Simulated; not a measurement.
# What PBE and CCSD(T) cost for SiNH4S

SiNH4S has 7 atoms, and is taken here with a charge of −1 and with spin multiplicity 1. A run at the CCSD(T)/def2-TZVPPD level (204 basis functions) needed 42 s, on 2 threads of an Arm Neoverse V2. Every run below took under a minute.

Neighbour distances: Si–N 1.68 Å, S–H 1.34 Å, Si–H 1.53 Å, N–H 1.01 to 1.05 Å. No bond of normal length joins SiNH3 and HS, which come within 2.19 Å. Single points, run with an electronic-structure code. Settings: def2-TZVPPD (204 functions). Hardware for each run: 2 threads of an Arm Neoverse V2.

| Method | Energy (hartree) | Correlation energy (hartree) | HOMO–LUMO gap (eV) | Wall time | Notes |
| --- | --- | --- | --- | --- | --- |
| PBE-D4 | −744.54190 | – | – | 2.6 s |  |
| r²SCAN-D4 | −744.83624 | – | – | 5.5 s |  |
| B3LYP-D4 | −744.98200 | – | – | 2.4 s |  |
| PBE0-D4 | −744.59887 | – | 2.82 | 2.7 s |  |
| ωB97M-V | −744.85591 | – | – | 9.5 s |  |
| CCSD(T) | −743.90039 | −0.60079 | – | 42 s | 11 frozen orbitals |

At the same numerical settings on the same kind of machine, r²SCAN-D4 took about 2.1 times as long as PBE-D4, ωB97M-V about 3.6 times and CCSD(T) about 16 times.

The CCSD(T) run was launched with `dft run in.yaml --threads 2 --pin off --events-out ev --progress --plain --max-ram 4352MiB`.

Each time is the wall time of a single run on a shared host, where other jobs can slow it. The program was a development build of December 2026, and later builds may differ in speed. Unless noted, its times include a search for a lower state from other starts. Results belong to these settings; their convergence is not shown here.
